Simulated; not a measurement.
# C7H7FO: results and run times by method

C7H7FO (SMILES O=CC1=CC=CCC1F) has 16 atoms, and is taken here as neutral and with spin multiplicity 1. A run at the CCSD(T)/def2-SVP level (161 basis functions) finished in 2.8 min, on 2 threads of an Arm Neoverse V2. Every run below took under five minutes.

Neighbour distances: C–F 1.41 Å, C–O 1.22 Å, C–C 1.36 to 1.53 Å, C–H 1.10 to 1.13 Å. Single points, computed with an electronic-structure code. Hardware for each run: 2 threads of an Arm Neoverse V2.

| Method | Basis | Energy (hartree) | Correlation energy (hartree) | Wall time | Notes |
| --- | --- | --- | --- | --- | --- |
| MP2 | def2-TZVPP (377 functions) | −445.17379 | −1.59012 | 37 s | 9 frozen orbitals |
| CCSD(T) | def2-SVP (161 functions) | −444.46337 | −1.38943 | 2.8 min | 9 frozen orbitals |

No ratio is drawn from the two times, since the runs differ in settings.

Another geometry was used too. Neighbour distances: C–F 1.39 Å, C–O 1.21 Å, C–C 1.34 to 1.52 Å, C–H 1.08 to 1.11 Å. Single point, run with an electronic-structure code. Settings: def2-SVP (161 functions); no search from other starts. r²SCAN-D4 took 5.4 s on 2 threads of an Arm Neoverse V2. Result: energy −445.41533 hartree, HOMO–LUMO gap 2.94 eV.

The CCSD(T)/def2-SVP run was launched with `dft run input.yaml --threads 2 --pin off --max-ram 5220MiB --events-out events.jsonl --progress --plain --runs-dir runs`.

Times are wall-clock times, each measured once on a shared host, where other jobs can slow it. The times of the program are those of a development build of December 2026. Unless noted, its times include a search for a lower state from other starts. The results hold for the settings shown, and need not be converged.
